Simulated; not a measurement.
# How long does B3LYP take for SiNH8O2F?

SiNH8O2F has 13 atoms, and is taken here as neutral and with spin multiplicity 1. A geometry optimisation at the B3LYP-D4/6-31G level (65 basis functions) finished in 4.4 min, on 1 thread of an Intel Xeon Platinum 8259CL (Cascade Lake). Every run below took under five minutes.

Neighbour distances at the start include: Si–F 1.70 Å, Si–O 1.71 Å, Si–H 1.47 to 1.50 Å, O–H 0.97 to 0.98 Å. No bond of normal length joins SiH3OF, NH3 and H2O, which come within 2.17 Å. Geometry optimisation, run with an electronic-structure code. Settings: 6-31G (65 functions). B3LYP-D4 took 4.4 min on 1 thread of an Intel Xeon Platinum 8259CL (Cascade Lake). Result: energy −599.32627 hartree, dipole 4.07 D.

Neighbour distances at the start include: Si–F 1.68 Å, Si–O 1.67 Å, Si–H 1.50 to 1.51 Å, O–H 0.98 to 0.99 Å. No bond of normal length joins SiH3OF, H2O and NH3, which come within 1.80 Å. Geometry optimisation, run with an electronic-structure code. Settings: cc-pVDZ (114 functions). PBE-D4 took 24 s on 2 threads of an Arm Neoverse V1. Result: energy −598.97423 hartree, dipole 2.68 D.

The B3LYP-D4/6-31G run was launched with `dft run input.yaml --threads 1 --pin off --max-ram 2048MiB --backend cpu --events-out ev --progress --plain --runs-dir out`.

Each time is the wall time of a single run on a shared host, where other jobs can slow it. The times of the program are those of a development build of December 2026. Unless noted, its times include a search for a lower state from other starts. Results belong to these settings; their convergence is not shown here.
